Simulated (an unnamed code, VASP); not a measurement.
# Cr4CuGaS8: results and run times by method

The system is a crystal of composition Cr4CuGaS8. A relaxation of the atoms at the r²SCAN level (14 atoms, 4×4×4 k mesh) needed 26 s in the unnamed code, on 8 threads of an Intel Xeon 6975P-C (Granite Rapids).

Starting cell: 14 atoms, space group F-43m, edges of 7.058 Å, angles of 60°, 17.76 Å³ per atom. Relaxation of the atoms, run with the unnamed code. Further output: populations. Settings: plane waves to 500 eV with PAW; a 4×4×4 k mesh; spin-polarised. r²SCAN took 26 s on 8 threads of an Intel Xeon 6975P-C (Granite Rapids). Result: gap 0.26 eV, net moment 12.00 μB.

Another cell: 14 atoms, space group I-4m2, edges of 6.872, 6.872 and 6.900 Å, angles of 59.9°, 59.9° and 60.3°, 16.46 Å³ per atom. Single point with forces, stress, populations and fields on a grid, run with VASP 6.6.1. Settings: plane waves to 600 eV with PAW (Cr_pv, Cu, Ga_d, S); a 5×5×5 k mesh; spin-polarised; PBEsol. Result: gap 0.36 eV, pressure 1.0 GPa, largest force 0.030 eV/Å.

The r²SCAN run was launched with `dft run input.yaml --threads 8 --pin off --max-ram 22528MiB --backend cpu --events-out ev --progress --plain --runs-dir out`.

Each time is the wall time of a single run on a host shared with other jobs, which makes it rough. The times of the unnamed code are those of a development build of December 2026. With spin, its times can include a search for a lower state. Gaps are read on the k mesh, which can miss the band edges. The results hold for the settings shown, and need not be converged.
